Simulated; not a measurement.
# How long does r²SCAN take for Hf2NbO2?

The system is a crystal of composition Hf2NbO2. A run at the r²SCAN level (5 atoms, 14×14×14 k mesh) finished in 82 s, on 1 thread of an Intel Xeon at 2.7 GHz. Every run below took under five minutes.

Cell: 5 atoms, space group I4/mmm, edges of 6.979 Å, angles of 153.4°, 153.4° and 37.9°, 13.58 Å³ per atom. Single points with forces and stress, run with an electronic-structure code. Settings: a 14×14×14 k mesh; no spin polarisation. Each run used 1 thread of an Intel Xeon at 2.7 GHz.
- PBE (plane waves to 420 eV with PAW; also bands on a path, DOS, Bader charges, populations and fields on a grid): 2.7 min; no gap, pressure 0.0 GPa, largest force 0.003 eV/Å
- r²SCAN (plane waves to 500 eV with PAW): 82 s; no gap, pressure −4.0 GPa, largest force 0.142 eV/Å

No ratio is drawn from the two times, since the runs differ in settings.

The r²SCAN run was launched with `dft run input.yaml --threads 1 --pin off --max-ram 2560MiB --backend cpu --events-out ev --progress --plain --runs-dir out`.

Each time is the wall time of a single run on a host shared with other jobs, which makes it rough. The program was a development build of December 2026, and later builds may differ in speed. Results belong to these settings; their convergence is not shown here.
